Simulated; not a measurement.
# What PBE and CCSD(T) cost for C5H7NO

C5H7NO has 14 atoms, and is taken here with a charge of +1 and with spin multiplicity 2. A run at the CCSD(T)/def2-TZVPP level (315 basis functions) took 55 s, on one NVIDIA H100 GPU and 2 threads of an AMD EPYC 7R13 (Zen 3). Every run below took under a minute.

Neighbour distances include: N–O 1.38 Å, C–O 1.34 Å, C–N 1.30 Å, C–C 1.35 to 1.48 Å. Single points, run with an electronic-structure code. Settings: unrestricted. Hardware for each run: one NVIDIA H100 GPU and 2 threads of an AMD EPYC 7R13 (Zen 3).

| Method | Basis | Energy (hartree) | Correlation energy (hartree) | Wall time | Notes |
| --- | --- | --- | --- | --- | --- |
| PBE-D4 | def2-TZVPP (315 functions) | −324.08615 | – | 9.0 s |  |
| r²SCAN-D4 | def2-TZVPP (315 functions) | −324.29298 | – | 9.6 s |  |
| B3LYP-D4 | def2-TZVPP (315 functions) | −324.48625 | – | 9.5 s |  |
| PBE0-D4 | def2-TZVPP (315 functions) | −324.09985 | – | 7.0 s |  |
| ωB97M-V | def2-TZVPP (315 functions) | −324.33875 | – | 15 s |  |
| B2PLYP | def2-TZVPP (315 functions) | −324.19466 | – | 11 s | 7 frozen orbitals |
| MP2 | def2-QZVPP (609 functions) | −323.77526 | −1.24842 | 8.6 s | 7 frozen orbitals |
| CCSD(T) | def2-TZVPP (315 functions) | −323.79383 | −1.28130 | 55 s | 7 frozen orbitals |

No ratio to PBE-D4/def2-TZVPP is drawn for the higher levels, because of different settings or searches for a lower state. ⟨S²⟩ of the unrestricted determinant reaches 0.94, against 0.75 for a pure spin state.

The CCSD(T)/def2-TZVPP run was launched with `dft run in.yaml --threads 2 --pin off --events-out ev --progress --plain --max-ram 20480MiB --backend cuda --devices 0, --max-vram 18GiB`.

Each time is the wall time of a single run on a host shared with other jobs, which makes it rough. Other jobs may have used the GPU too. The times of the program are those of a development build of December 2026. Unless noted, its times include a search for a lower state from other starts. Results belong to these settings; their convergence is not shown here.
